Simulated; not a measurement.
What PBE and PBE-QIDH cost for C10H12CuF6O6

C10H12CuF6O6 has 35 atoms, and is taken here with a charge of +1 and with spin multiplicity 1. A run at the PBE-QIDH/def2-TZVP level (799 basis functions) needed 12 s, on one NVIDIA H100 GPU and 2 threads of an AMD EPYC 7R13 (Zen 3), building on an earlier run. Every run below took under a minute.

Neighbour distances include: Cu–O 1.97 to 2.21 Å, C–F 1.35 Å, C–O 1.27 to 1.28 Å, C–C 1.40 to 1.55 Å. No bond of normal length joins C10H10CuF6O5 and H2O, which come within 1.60 Å. Single points, computed with an electronic-structure code. Settings: def2-TZVP (799 functions); no search from other starts; density fitting. Each run used one NVIDIA H100 GPU and 2 threads of an AMD EPYC 7R13 (Zen 3).

Method    Energy (hartree)  HOMO–LUMO gap (eV)  Wall time  Notes
PBE-D4    −3077.93352       0.21                8.5 s      started from an earlier run
PBE0-D4   −3077.87670       1.59                13 s
PBE-QIDH  −3077.32572       –                   12 s       31 frozen orbitals; started from an earlier run

No ratio to PBE-D4 is drawn for PBE0-D4 or PBE-QIDH, because of different settings or a start from an earlier run.

The PBE-QIDH run was launched with:
    dft run in.yaml --threads 2 --pin off --events-out ev --progress --plain --max-ram 32768MiB --backend cuda --devices 0, --max-vram 18GiB

Times are wall-clock times, each measured once on a shared host, where other jobs can slow it. Other jobs may have used the GPU too. The times of the program are those of a development build of December 2026. The results hold for the settings shown, and need not be converged.
